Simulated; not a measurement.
The cost of calculations on AlBSiH4O

AlBSiH4O has 8 atoms, and is taken here as neutral and with spin multiplicity 1. A run at the CCSD(T)/def2-TZVPP level (202 basis functions) took 60 s, on 2 threads of an Arm Neoverse V2. Every run below took under five minutes.

Neighbour distances include: Si–O 1.62 Å, Al–O 1.69 Å, B–Si 1.83 Å, Si–H 1.48 Å. Single points, run with an electronic-structure code. Settings: def2-TZVPP (202 functions). Each one ran with 2 threads of an Arm Neoverse V2.

Method     Energy (hartree)  Correlation energy (hartree)  HOMO–LUMO gap (eV)  Wall time  Notes
PBE-D4     −634.00402        –                             –                   2.7 s
r²SCAN-D4  −634.30773        –                             –                   6.5 s
B3LYP-D4   −634.48392        –                             –                   3.0 s
PBE0-D4    −634.06104        –                             2.60                3.5 s
ωB97M-V    −634.34062        –                             –                   17 s
CCSD(T)    −633.33655        −0.57533                      –                   60 s       12 frozen orbitals

With matching settings and hardware, r²SCAN-D4 took about 2.4 times as long as PBE-D4, ωB97M-V about 6.3 times and CCSD(T) about 22 times.

The CCSD(T) run was launched with:
    dft run in.yaml --threads 2 --pin off --events-out ev --progress --plain --max-ram 4352MiB

Times are wall-clock times, each measured once on a host shared with other jobs, which makes it rough. The program was a development build of December 2026, and later builds may differ in speed. Unless noted, its times include a search for a lower state from other starts. The results hold for the settings shown, and need not be converged.
